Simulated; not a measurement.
How long does RPA@PBE take for C8H21InO?

C8H21InO has 31 atoms, and is taken here as neutral and with spin multiplicity 1. A run at the RPA@PBE/def2-SVP level (257 basis functions) needed 21 s, on 4 threads of an Arm Neoverse V1, building on an earlier run. Every run below took under a minute.

Neighbour distances include: In–O 2.41 Å, In–C 2.20 to 2.21 Å, C–O 1.42 Å, C–C 1.53 Å. Single points, run with an electronic-structure code. Settings: no search from other starts; core potential; started from an earlier run. Hardware for each run: 4 threads of an Arm Neoverse V1.

Method     Basis                      Energy (hartree)  Correlation energy (hartree)  HOMO–LUMO gap (eV)  Wall time  Notes
PBE-D4     def2-SVP (257 functions)   −581.99250        –                             4.50                5.5 s
r²SCAN-D4  def2-TZVP (455 functions)  −582.79272        –                             4.84                21 s
PBE0-D4    def2-SVP (257 functions)   −582.06527        –                             6.43                10 s
MP2        def2-SVP (257 functions)   −580.36231        −1.45944                      –                   11 s       13 frozen orbitals
RPA@PBE    def2-SVP (257 functions)   −581.27022        −2.45374                      –                   21 s       13 frozen orbitals

No ratio to PBE-D4/def2-SVP is drawn for the higher levels, because of different settings or a start from an earlier run.

The RPA@PBE/def2-SVP run was launched with:
    dft run in.yaml --threads 4 --pin off --events-out ev --progress --plain --max-ram 6963MiB

Times are wall-clock times, each measured once on a shared host, where other jobs can slow it. The times of the program are those of a development build of December 2026. The results hold for the settings shown, and need not be converged.
